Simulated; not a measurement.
# The cost of calculations on MgZn7O8

The system is a crystal of composition MgZn7O8. A run at the HSE06 level (16 atoms, 6×6×4 k mesh) finished in 4.8 min, on one NVIDIA H100 GPU and 2 threads of an AMD EPYC 7R13 (Zen 3).

Cell: 16 atoms, space group P3m1, edges of 6.478, 6.478 and 5.199 Å, angles of 90°, 90° and 120°, 11.81 Å³ per atom. Single points with forces, stress and bands on a path, computed with an electronic-structure code. Settings: no spin polarisation. Hardware for each run: one NVIDIA H100 GPU and 2 threads of an AMD EPYC 7R13 (Zen 3).

| Method | Basis | k mesh | Gap (eV) | Pressure (GPa) | Largest force (eV/Å) | Wall time | Notes |
| --- | --- | --- | --- | --- | --- | --- | --- |
| PBE | PAW, 420 eV | 6×6×6 | 1.10 | 5.8 | 0.082 | 16 s |  |
| r²SCAN | PAW, 500 eV | 6×6×6 | 1.54 | 0.0 | 0.002 | 12 s | also fields on a grid |
| HSE06 | PAW, 420 eV | 6×6×4 | 2.82 | 1.4 | 0.057 | 4.8 min |  |
| PBE0 | PAW, 420 eV | 6×6×4 | 3.50 | 1.2 | 0.048 | 4.8 min |  |

No ratio to PBE is drawn for r²SCAN, HSE06 or PBE0, since the runs differ in settings.

Starting cell: 16 atoms, space group P3m1, edges of 6.562, 6.562 and 5.280 Å, angles of 90°, 90° and 120°, 12.31 Å³ per atom. Relaxation of cell and atoms, computed with an electronic-structure code. Settings: plane waves to 500 eV with PAW; a 6×6×4 k mesh; no spin polarisation. r²SCAN took 15 s on one NVIDIA H100 GPU and 2 threads of an AMD EPYC 7R13 (Zen 3). Result: relaxed volume 11.81 Å³/atom, gap 1.54 eV.

Times are wall-clock times, each measured once on a shared host, where other jobs can slow it. Other jobs may have used the GPU too. The program was a development build of December 2026, and later builds may differ in speed. Gaps are read on the k mesh, which can miss the band edges. Results belong to these settings; their convergence is not shown here.
